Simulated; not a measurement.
CH7NSSi at 11 levels of theory: results, times and hardware

CH7NSSi (SMILES N[SiH2]CS) has 11 atoms, and is taken here as neutral and with spin multiplicity 1. A run at the CCSD(T)/def2-TZVPP level (244 basis functions) finished in 25 s, on 4 threads of an AMD EPYC 9R45 (Zen 5). Every run below took under a minute.

Neighbour distances include: C–S 1.81 Å, Si–N 1.72 Å, Si–C 1.87 Å, S–H 1.35 Å. Single points, run with an electronic-structure code. Each one ran with 4 threads of an AMD EPYC 9R45 (Zen 5).

Method     Basis                       Energy (hartree)  Correlation energy (hartree)  HOMO–LUMO gap (eV)  Dipole (D)  Wall time  Notes
LDA        def2-TZVPP (244 functions)  −781.45725        –                             4.75                –           0.50 s
revPBE-D4  def2-TZVPP (244 functions)  −784.70636        –                             4.87                –           0.70 s
B97M-V     def2-TZVPP (244 functions)  −784.66248        –                             5.39                –           2.4 s
r²SCAN-D4  def2-TZVPP (244 functions)  −784.73743        –                             5.61                2.36        1.4 s      also forces
HSE06-D4   def2-TZVPP (244 functions)  −784.45708        –                             6.12                –           1.1 s
LC-ωPBE    def2-TZVPP (244 functions)  −784.58857        –                             11.76               –           0.95 s
PBE0-D4    def2-TZVPP (244 functions)  −784.47734        –                             6.90                –           1.0 s
B2PLYP     def2-TZVPP (244 functions)  −784.51373        –                             –                   –           1.8 s      12 frozen orbitals
MP2        def2-QZVPP (464 functions)  −783.72722        −0.75075                      –                   –           6.5 s      12 frozen orbitals
RPA@PBE    def2-TZVPP (244 functions)  −784.09770        −1.19671                      –                   –           1.6 s      12 frozen orbitals
CCSD(T)    def2-TZVPP (244 functions)  −783.73197        −0.78096                      –                   –           25 s       12 frozen orbitals

At the same numerical settings on the same kind of machine, B2PLYP/def2-TZVPP took about 0.75 times as long as B97M-V/def2-TZVPP, RPA@PBE/def2-TZVPP about 0.65 times and CCSD(T)/def2-TZVPP about 10 times. A ratio under one can come from fewer iterations or a quieter host. No ratio to B97M-V/def2-TZVPP is drawn for LC-ωPBE/def2-TZVPP or MP2/def2-QZVPP, because of different settings or a very short run.

The CCSD(T)/def2-TZVPP run was launched with:
    dft run in.yaml --threads 4 --pin off --events-out ev --progress --plain --max-ram 10444MiB

Times are wall-clock times, each measured once on a host shared with other jobs, which makes it rough. The program was a development build of December 2026, and later builds may differ in speed. Unless noted, its times include a search for a lower state from other starts. Results belong to these settings; their convergence is not shown here.
